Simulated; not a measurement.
How long does r²SCAN take for CdTe?

The system is a crystal of composition CdTe. A relaxation of cell and atoms at the r²SCAN level (2 atoms, 4×4×4 k mesh) took 15 s, on 1 thread of an Intel Xeon 6975P-C (Granite Rapids). Every run below took under a minute.

Starting cell: 2 atoms, space group P4/mmm, edges of 3.809, 3.809 and 4.992 Å, angles of 90°, 36.21 Å³ per atom. Relaxations of cell and atoms, computed with an electronic-structure code. Settings: a 4×4×4 k mesh; no spin polarisation.

Method  Basis        Relaxed volume (Å³/atom)  Gap (eV)  Wall time  Hardware
PBE     PAW, 420 eV  26.64                     none      9.9 s      1 thread, Arm Neoverse V2
r²SCAN  PAW, 500 eV  26.37                     none      15 s       1 thread, Intel Xeon 6975P-C (Granite Rapids)

No cost ratio is given, since the runs differ in hardware and settings.

The r²SCAN run was launched with:
    dft run input.yaml --threads 1 --pin off --max-ram 3072MiB --backend cpu --events-out ev --progress --plain --runs-dir out

Times are wall-clock times, each measured once on a host shared with other jobs, which makes it rough. The times of the program are those of a development build of December 2026. Results belong to these settings; their convergence is not shown here.
